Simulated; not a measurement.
# The cost of calculations on C4H6Mg

C4H6Mg has 11 atoms, and is taken here as neutral and with spin multiplicity 1. A run at the r²SCAN-D4/def2-SVP level (104 basis functions) finished in 1.8 s, on 2 threads of an Intel Xeon at 2.7 GHz. Every run below took under ten seconds.

Neighbour distances: Mg–C 2.08 to 2.66 Å, C–C 1.31 to 1.53 Å, Mg–H 1.66 Å, C–H 1.08 to 1.09 Å. Single points, run with an electronic-structure code. Each run used 2 threads of an Intel Xeon at 2.7 GHz.

| Method | Basis | Energy (hartree) | Wall time | Notes |
| --- | --- | --- | --- | --- |
| r²SCAN-D4 | def2-SVP (104 functions) | −355.70058 | 1.8 s | no search from other starts |
| HF | STO-3G (35 functions) | −350.10465 | 0.19 s |  |

No ratio is drawn from the two times, since the runs differ in settings.

The r²SCAN-D4/def2-SVP run was launched with `dft run input.yaml --threads 2 --pin off --max-ram 4350MiB --events-out events.jsonl --progress --plain --runs-dir runs`.

Times are wall-clock times, each measured once on a host shared with other jobs, which makes it rough. The program was a development build of December 2026, and later builds may differ in speed. Unless noted, its times include a search for a lower state from other starts. Results belong to these settings; their convergence is not shown here.
